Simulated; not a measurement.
The cost of calculations on SiP2

SiP2 has 3 atoms, and is taken here as neutral and with spin multiplicity 1. A run at the CCSDT(Q)/cc-pVTZ level (102 basis functions) took 8.5 s, on one NVIDIA H100 GPU and 2 threads of an AMD EPYC 7R13 (Zen 3). Every run below took under five minutes.

Neighbour distances: Si–P 2.04 Å. Single points, run with an electronic-structure code.

Method    Basis                       Energy (hartree)  Correlation energy (hartree)  Wall time  Hardware                                            Notes
PBE       cc-pVTZ (102 functions)     −971.69184        –                             20 s       1 thread, AMD EPYC 7R13 (Zen 3)                     unrestricted
r²SCAN    cc-pVTZ (102 functions)     −972.06989        –                             47 s       1 thread, AMD EPYC 7R13 (Zen 3)                     unrestricted; also forces
HF        cc-pVTZ (102 functions)     −970.36464        –                             17 s       1 thread, AMD EPYC 7R13 (Zen 3)                     unrestricted
B3LYP     cc-pVTZ (102 functions)     −972.19467        –                             16 s       1 thread, AMD EPYC 7R13 (Zen 3)                     unrestricted
HSE06     cc-pVTZ (102 functions)     −971.74234        –                             29 s       1 thread, AMD EPYC 7R13 (Zen 3)                     unrestricted
PBE0      cc-pVTZ (102 functions)     −971.76112        –                             21 s       1 thread, AMD EPYC 7R13 (Zen 3)                     unrestricted; also forces
B2PLYP    cc-pVTZ (102 functions)     −971.77515        –                             23 s       1 thread, AMD EPYC 7R13 (Zen 3)                     15 frozen orbitals; unrestricted
RPA@PBE   cc-pVTZ (102 functions)     −970.95989        −0.65012                      25 s       1 thread, AMD EPYC 7R13 (Zen 3)                     15 frozen orbitals; unrestricted
CCSD(T)   cc-pVTZ (102 functions)     −970.76021        −0.44708                      28 s       1 thread, AMD EPYC 7R13 (Zen 3)                     15 frozen orbitals; also forces
CCSD(T)   def2-QZVPP (210 functions)  −970.79853        −0.47338                      1.7 min    1 thread, AMD EPYC 7B13 (Zen 3)                     15 frozen orbitals
CCSDT(Q)  cc-pVTZ (102 functions)     −970.77013        −0.45700                      8.5 s      1 × NVIDIA H100 + 2 threads, AMD EPYC 7R13 (Zen 3)  15 frozen orbitals

No ratio to PBE/cc-pVTZ is drawn for the higher levels, because of different hardware or settings or searches for a lower state. ⟨S²⟩ of the unrestricted determinant reaches 1.24, against 0.00 for a pure spin state. CCSDT(Q)/cc-pVTZ lies 9.92 millihartree below CCSD(T)/cc-pVTZ.

Another geometry was used too. Neighbour distances: Si–P 2.05 to 2.08 Å. The geometry need not be a minimum. Single points, computed with an electronic-structure code. Hardware for each run: 1 thread of an Arm Neoverse V1.

Method   Basis                   Energy (hartree)  Correlation energy (hartree)  Wall time  Notes
PBE      cc-pVDZ (54 functions)  −971.65863        –                             29 s       unrestricted
MP2      6-31G* (57 functions)   −970.50531        −0.28556                      0.36 s     15 frozen orbitals; no search from other starts
full CI  STO-3G (27 functions)   −959.41220        –                             6.5 s      15 frozen orbitals

No ratio to PBE/cc-pVDZ is drawn for MP2/6-31G* or full CI/STO-3G, since the runs differ in settings. ⟨S²⟩ of the unrestricted determinant reaches 1.02, against 0.00 for a pure spin state.

The CCSDT(Q)/cc-pVTZ run was launched with:
    dft run in.yaml --threads 2 --pin off --events-out ev --progress --plain --max-ram 15360MiB --backend cuda --devices 0, --max-vram 18GiB

Times are wall-clock times, each measured once on a shared host, where other jobs can slow it. Other jobs may have used the GPU too. The program was a development build of December 2026, and later builds may differ in speed. Unless noted, its times include a search for a lower state from other starts. Results belong to these settings; their convergence is not shown here.
